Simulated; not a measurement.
# C2H3F2NOSi at 11 levels of theory: results, times and hardware

C2H3F2NOSi (SMILES CO[Si](F)(F)C#N) has 10 atoms, and is taken here as neutral and with spin multiplicity 1. A run at the CCSD(T)/def2-TZVPP level (270 basis functions) needed 3.1 min, on 4 threads of an Intel Xeon at 2.6 GHz. Every run below took under five minutes.

Neighbour distances include: Si–F 1.57 Å, Si–O 1.59 Å, Si–C 1.84 Å, C–O 1.42 Å. Single points, computed with an electronic-structure code. Each run used 4 threads of an Intel Xeon at 2.6 GHz.

| Method | Basis | Energy (hartree) | Correlation energy (hartree) | HOMO–LUMO gap (eV) | Dipole (D) | Wall time | Notes |
| --- | --- | --- | --- | --- | --- | --- | --- |
| LDA | def2-TZVPP (270 functions) | −693.41381 | – | 5.96 | – | 1.2 s |  |
| revPBE-D4 | def2-TZVPP (270 functions) | −697.35410 | – | 6.17 | – | 1.9 s |  |
| B97M-V | def2-TZVPP (270 functions) | −697.35896 | – | 6.82 | – | 7.0 s |  |
| r²SCAN-D4 | def2-TZVPP (270 functions) | −697.31734 | – | 6.67 | 3.17 | 3.9 s | also forces |
| HSE06-D4 | def2-TZVPP (270 functions) | −696.96061 | – | 7.96 | – | 3.1 s |  |
| PBE0-D4 | def2-TZVPP (270 functions) | −696.98562 | – | 8.75 | – | 2.7 s |  |
| r²SCAN0-D4 | def2-TZVPP (270 functions) | −697.25670 | – | 9.12 | – | 4.4 s |  |
| PBE-QIDH | def2-TZVPP (270 functions) | −696.84908 | – | – | – | 6.0 s | 11 frozen orbitals |
| MP2 | def2-QZVPP (502 functions) | −696.47225 | −1.45196 | – | – | 20 s | 11 frozen orbitals |
| RPA@PBE | def2-TZVPP (270 functions) | −696.96536 | −2.05581 | – | – | 4.8 s | 11 frozen orbitals |
| CCSD(T) | def2-TZVPP (270 functions) | −696.40101 | −1.40946 | – | – | 3.1 min | 11 frozen orbitals |

On like hardware and at like settings, PBE-QIDH/def2-TZVPP took about 4.8 times as long as LDA/def2-TZVPP, RPA@PBE/def2-TZVPP about 3.8 times and CCSD(T)/def2-TZVPP about 150 times. No ratio to LDA/def2-TZVPP is drawn for r²SCAN-D4/def2-TZVPP or MP2/def2-QZVPP, since the runs differ in settings.

The CCSD(T)/def2-TZVPP run was launched with `dft run in.yaml --threads 4 --pin off --events-out ev --progress --plain --max-ram 10444MiB`.

Times are wall-clock times, each measured once on a host shared with other jobs, which makes it rough. The times of the program are those of a development build of December 2026. Unless noted, its times include a search for a lower state from other starts. The results hold for the settings shown, and need not be converged.
